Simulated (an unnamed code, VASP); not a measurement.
# The cost of calculations on Ca2ZrSe4

The system is a crystal of composition Ca2ZrSe4. A run at the r²SCAN level (7 atoms, 4×4×8 k mesh) needed 71 s in the unnamed code, on 1 thread of an Arm Neoverse V1.

Cell: 7 atoms, space group Cmmm, edges of 7.240, 7.240 and 4.009 Å, angles of 90°, 90° and 107.9°, 28.56 Å³ per atom. Single points, run with the unnamed code. Settings: a 4×4×8 k mesh; no spin polarisation. Each run used 1 thread of an Arm Neoverse V1.

| Method | Basis | Gap (eV) | Pressure (GPa) | Largest force (eV/Å) | Wall time | Notes |
| --- | --- | --- | --- | --- | --- | --- |
| PBE | PAW, 420 eV | 1.05 | – | – | 78 s | started from an earlier run; also bands on a path |
| r²SCAN | PAW, 500 eV | 1.39 | −0.6 | 0.069 | 71 s | also forces and stress |

No cost ratio is given, since the runs differ in settings.

Starting cell: 7 atoms, space group Cmmm, edges of 7.120, 7.120 and 3.950 Å, angles of 90°, 90° and 107.9°, 27.22 Å³ per atom. Relaxation of cell and atoms, run with VASP 6.6.1. Settings: plane waves to 550 eV with PAW (Ca_sv, Se, Zr_sv); a 4×4×6 k mesh; no spin polarisation; r²SCAN+rVV10 with 1 MPI rank on an AMD EPYC (Zen 5). Result: relaxed volume 27.86 Å³/atom, gap 1.35 eV.

r²SCAN+rVV10 includes a first relaxation with PBE.

The r²SCAN run was launched with `dft run input.yaml --threads 1 --pin off --max-ram 2560MiB --backend cpu --events-out ev --progress --plain --runs-dir out`.

Each time is the wall time of a single run on a host shared with other jobs, which makes it rough. The times of the unnamed code are those of a development build of December 2026. Gaps are read on the k mesh, which can miss the band edges. The results hold for the settings shown, and need not be converged.
